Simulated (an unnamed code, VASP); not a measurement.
# What r²SCAN cost for CuB2

The system is a crystal of composition CuB2. A relaxation of cell and atoms at the r²SCAN level (3 atoms, 6×6×8 k mesh) took 11 min in VASP, with 1 MPI rank on an AMD EPYC (Zen 5).

Starting cell: 3 atoms, space group P6/mmm, edges of 3.615, 3.615 and 2.298 Å, angles of 90°, 90° and 120°, 8.67 Å³ per atom. Relaxation of cell and atoms, computed with VASP 6.6.1. Settings: plane waves to 660 eV with PAW (B, Cu); a 6×6×8 k mesh; no spin polarisation. r²SCAN took 11 min with 1 MPI rank on an AMD EPYC (Zen 5). Result: relaxed volume 8.67 Å³/atom, no gap.

The time of r²SCAN includes a first relaxation with PBE, which took 86 s.

Starting cell: 3 atoms, space group P6/mmm, edges of 2.982, 2.982 and 3.273 Å, angles of 90°, 90° and 120°, 8.40 Å³ per atom. Relaxation of cell and atoms, computed with the unnamed code. Settings: plane waves to 420 eV with PAW; an 18×18×12 k mesh; no spin polarisation; PBEsol. Result: relaxed volume 8.42 Å³/atom, no gap.

Each step of the r²SCAN run was launched with `mpirun -np 1 vasp_std > vasp.out`.

Times are wall-clock times, each measured once on a shared host, where other jobs can slow it. Results belong to these settings; their convergence is not shown here.
